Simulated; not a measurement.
# Ge4F8 at 5 levels of theory: results, times and hardware

Ge4F8 has 12 atoms, and is taken here as neutral and with spin multiplicity 1. A run at the RPA@PBE/def2-SVP level (240 basis functions) finished in 10 s, on 4 threads of an Intel Xeon 6975P-C (Granite Rapids), building on an earlier run.

Neighbour distances: Ge–Ge 2.57 to 2.64 Å, Ge–F 1.75 to 2.02 Å. Single points, run with an electronic-structure code. Settings: no search from other starts; started from an earlier run. Hardware for each run: 4 threads of an Intel Xeon 6975P-C (Granite Rapids).
- PBE-D4 (def2-SVP, 240 functions): 2.6 s; energy −9103.49124 hartree, HOMO–LUMO gap 3.44 eV
- r²SCAN-D4 (def2-TZVP, 440 functions): 11 s; energy −9107.15970 hartree, HOMO–LUMO gap 3.82 eV
- PBE0-D4 (def2-SVP, 240 functions): 5.5 s; energy −9103.66255 hartree, HOMO–LUMO gap 5.23 eV
- MP2 (def2-SVP, 240 functions; 44 frozen orbitals): 7.5 s; energy −9097.95735 hartree, correlation energy −2.35372 hartree
- RPA@PBE (def2-SVP, 240 functions; 44 frozen orbitals): 10 s; energy −9098.77657 hartree, correlation energy −3.38335 hartree

No ratio to PBE-D4/def2-SVP is drawn for the higher levels, because of different settings or a start from an earlier run.

The RPA@PBE/def2-SVP run was launched with `dft run in.yaml --threads 4 --pin off --events-out ev --progress --plain --max-ram 6963MiB`.

Each time is the wall time of a single run on a shared host, where other jobs can slow it. The program was a development build of December 2026, and later builds may differ in speed. The results hold for the settings shown, and need not be converged.
